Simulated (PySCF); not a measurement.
# C5H11NS: results and run times by method

C5H11NS (SMILES CC(C)N(C)C=S) has 18 atoms, and is taken here as neutral and with spin multiplicity 1. An NMR calculation at the PBE0/pcSseg-1 level (181 basis functions) finished in 26 s in PySCF, on 1 thread of an Arm Neoverse V1.

Neighbour distances: C–S 1.64 Å, C–N 1.33 to 1.46 Å, C–C 1.52 to 1.53 Å, C–H 1.09 to 1.10 Å. NMR calculations, run with PySCF 2.14.0 (with in-house routines). Settings: density fitting. Each one ran with 1 thread of an Arm Neoverse V1.

| Method | Basis | Mean C shielding (ppm) | Mean H shielding (ppm) | HOMO–LUMO gap (eV) | Wall time | Notes |
| --- | --- | --- | --- | --- | --- | --- |
| BLYP | pcSseg-1 (181 functions) | 114.7 | 28.94 | 3.14 | 39 s |  |
| LC-ωPBE | def2-SVPD (235 functions) | 136.1 | 29.04 | 10.03 | 67 s | also field gradients |
| PBE0 | pcSseg-1 (181 functions) | 123.0 | 28.89 | 5.26 | 26 s | also field gradients |

No ratio to BLYP/pcSseg-1 is drawn for LC-ωPBE/def2-SVPD or PBE0/pcSseg-1, since the runs differ in settings.

Times are wall-clock times, each measured once on a host shared with other jobs, which makes it rough. Results belong to these settings; their convergence is not shown here.
